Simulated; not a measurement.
What r²SCAN and CCSD(T) cost for CH8GeO2Si

CH8GeO2Si (SMILES C[O][GeH2][SiH2]O) has 13 atoms, and is taken here as neutral and with spin multiplicity 1. A run at the CCSD(T)/def2-SVP level (132 basis functions) finished in 59 s, on 2 threads of an Intel Xeon at 2.5 GHz (Skylake/Cascade Lake).

Neighbour distances include: Ge–Si 2.39 Å, Ge–O 1.80 Å, Si–O 1.67 Å, C–O 1.41 Å. Single points, run with an electronic-structure code. Each run used 2 threads of an Intel Xeon at 2.5 GHz (Skylake/Cascade Lake).

Method   Basis                       Energy (hartree)  Correlation energy (hartree)  Wall time  Notes
MP2      def2-TZVPP (295 functions)  −2557.73376       −1.03873                      28 s       17 frozen orbitals
CCSD(T)  def2-SVP (132 functions)    −2557.00113       −0.91634                      59 s       17 frozen orbitals

No ratio is drawn from the two times, since the runs differ in settings.

Another geometry was used too. Neighbour distances include: Ge–Si 2.34 Å, Ge–O 1.78 Å, Si–O 1.62 Å, C–O 1.41 Å. Single point, run with an electronic-structure code. Settings: def2-SVP (132 functions); no search from other starts. r²SCAN-D4 took 9.6 s on 2 threads of an Intel Xeon at 2.5 GHz (Skylake/Cascade Lake). Result: energy −2559.25547 hartree, HOMO–LUMO gap 4.82 eV.

The CCSD(T)/def2-SVP run was launched with:
    dft run input.yaml --threads 2 --pin off --max-ram 5220MiB --events-out events.jsonl --progress --plain --runs-dir runs

Each time is the wall time of a single run on a shared host, where other jobs can slow it. The program was a development build of December 2026, and later builds may differ in speed. Unless noted, its times include a search for a lower state from other starts. Results belong to these settings; their convergence is not shown here.
